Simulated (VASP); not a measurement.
# How long does r²SCAN take for NiP?

The system is a crystal of composition NiP. A relaxation of cell and atoms at the r²SCAN level (2 atoms, 9×9×9 k mesh) took 3.4 min in VASP, with 1 MPI rank on an Intel Xeon Platinum 8488C (Sapphire Rapids). Every run below took under five minutes.

Starting cell: 2 atoms, space group F-43m, edges of 3.560 Å, angles of 60°, 15.95 Å³ per atom. Relaxations of cell and atoms, computed with VASP 6.6.1. Further output: populations. Settings: plane waves to 600 eV with PAW (Ni, P); a 9×9×9 k mesh; spin-polarised. Each one ran with 1 MPI rank on an Intel Xeon Platinum 8488C (Sapphire Rapids).
- PBE: 58 s; relaxed volume 15.99 Å³/atom, no gap
- r²SCAN: 3.4 min; relaxed volume 15.58 Å³/atom, no gap

No cost ratio is given, since the runs differ in settings. The cell relaxes to 15.58 Å³ per atom with r²SCAN, against 15.99 with PBE.

The r²SCAN run was launched with `mpirun -np 1 vasp_std > vasp.out`.

Times are wall-clock times, each measured once on a shared host, where other jobs can slow it. Results belong to these settings; their convergence is not shown here.
